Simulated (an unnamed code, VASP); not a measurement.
# GaSbCl6: results and run times by method

The system is a crystal of composition GaSbCl6. A relaxation of cell and atoms at the r²SCAN+rVV10 level (8 atoms, 4×4×4 k mesh) took 81 s in the unnamed code, on 4 threads of an Arm Neoverse V1.

Starting cell: 8 atoms, space group R-3m, edges of 6.803 Å, angles of 107.5°, 32.35 Å³ per atom. Relaxation of cell and atoms, computed with the unnamed code. Settings: plane waves to 500 eV with PAW; a 4×4×4 k mesh; no spin polarisation. r²SCAN+rVV10 took 81 s on 4 threads of an Arm Neoverse V1. Result: relaxed volume 27.42 Å³/atom, gap 1.73 eV.

The cell is the same as at the start above. Single point with forces and stress, computed with VASP 6.6.1. Settings: plane waves to 500 eV with PAW (Cl, Ga_d, Sb); a 4×4×4 k mesh; no spin polarisation. PBEsol result: gap 0.80 eV, pressure −0.1 GPa, largest force 0.011 eV/Å.

The r²SCAN+rVV10 run was launched with `dft run input.yaml --threads 4 --pin off --max-ram 4608MiB --backend cpu --events-out ev --progress --plain --runs-dir out`.

Each time is the wall time of a single run on a shared host, where other jobs can slow it. The unnamed code was a development build of December 2026, and later builds may differ in speed. Gaps are read on the k mesh, which can miss the band edges. The results hold for the settings shown, and need not be converged.
